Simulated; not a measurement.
# Timings for CHBLiOS: PBE and PBE0

CHBLiOS has 6 atoms, and is taken here with a charge of +1 and with spin multiplicity 1. A geometry optimisation at the PBE0-D4/def2-TZVP level (150 basis functions) needed 63 s, on 2 threads of an Arm Neoverse V2. Every run below took under five minutes.

Neighbour distances at the start include: S–O 1.83 Å, C–S 1.76 Å, C–O 1.31 Å, B–C 1.45 Å. Geometry optimisation, run with an electronic-structure code. Settings: def2-TZVP (150 functions). PBE0-D4 took 63 s on 2 threads of an Arm Neoverse V2. Result: energy −543.88874 hartree.

Neighbour distances at the start include: S–O 1.78 Å, C–S 1.72 Å, C–O 1.48 Å, B–C 1.43 Å. Geometry optimisation, run with an electronic-structure code. Settings: def2-SVP (74 functions). PBE-D4 took 15 s on 2 threads of an Arm Neoverse V2. Result: energy −543.53789 hartree.

The PBE0-D4/def2-TZVP run was launched with `dft run in.yaml --threads 2 --pin off --events-out ev --progress --plain --max-ram 4352MiB`.

Times are wall-clock times, each measured once on a shared host, where other jobs can slow it. The program was a development build of December 2026, and later builds may differ in speed. Unless noted, its times include a search for a lower state from other starts. The results hold for the settings shown, and need not be converged.
